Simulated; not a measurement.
# How long does PBE0 take for C4H9ClMg?

C4H9ClMg (SMILES CC(C)[CH2][Mg][Cl]) has 15 atoms, and is taken here as neutral and with spin multiplicity 3, which need not be its ground state. A run at the PBE0/def2-SVPD level (200 basis functions) took 19 s, on 2 threads of an Arm Neoverse V1. Every run below took under a minute.

Neighbour distances: Mg–Cl 2.23 Å, Mg–C 2.11 Å, C–C 1.53 to 1.54 Å, C–H 1.11 to 1.12 Å. Single point, run with an electronic-structure code. Settings: def2-SVPD (200 functions); unrestricted. PBE0 took 19 s on 2 threads of an Arm Neoverse V1. Result: energy −817.27306 hartree.

Another geometry was used too. Neighbour distances: Mg–Cl 2.18 Å, Mg–C 2.09 Å, C–C 1.52 to 1.53 Å, C–H 1.09 to 1.10 Å. Single point, run with an electronic-structure code. Settings: def2-SVP (137 functions); unrestricted; no search from other starts. r²SCAN-D4 took 7.8 s on 2 threads of an Arm Neoverse V1. Result: energy −817.57296 hartree.

The PBE0/def2-SVPD run was launched with `dft run input.yaml --threads 2 --pin off --max-ram 4350MiB --events-out events.jsonl --progress --plain --runs-dir runs`.

Times are wall-clock times, each measured once on a host shared with other jobs, which makes it rough. The times of the program are those of a development build of December 2026. Unless noted, its times include a search for a lower state from other starts. The results hold for the settings shown, and need not be converged.
